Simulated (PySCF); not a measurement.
# Timings for VOF3: RPA@PBE and G₀W₀@PBE0

The system is VOF3 in a periodic box. A run at the G₀W₀@PBE0 level (5 atoms, 1×1×1 k mesh) needed 81 s in PySCF, on 2 threads of an Intel Xeon Platinum 8488C (Sapphire Rapids), building on an earlier run. Every run below took under five minutes.

Cell: 5 atoms, edges of 12.000 Å, angles of 90°. Single points, run with PySCF 2.14.0. Settings: Gaussian basis pob-tzvp-rev2 (all-electron); a 1×1×1 k mesh; no spin polarisation; integrals read from an earlier run. Each run used 2 threads of an Intel Xeon Platinum 8488C (Sapphire Rapids).
- RPA@PBE (9 frozen bands; time includes a second solve with a finite-size correction): 66 s; correlation energy −10.315 eV/atom
- G₀W₀@PBE0 (9 frozen bands): 81 s; gap 10.55 eV

No ratio is drawn from the two times, because of a start from an earlier run. The 10.55 eV of G₀W₀@PBE0 is a quasiparticle gap; its starting point has 6.35 eV.

The G₀W₀@PBE0 run was launched with `OMP_NUM_THREADS=2 python -u run.py > log`.

Times are wall-clock times, each measured once on a host shared with other jobs, which makes it rough. Gaps lie between the cell's highest filled and lowest empty level on the k mesh. The results hold for the settings shown, and need not be converged.
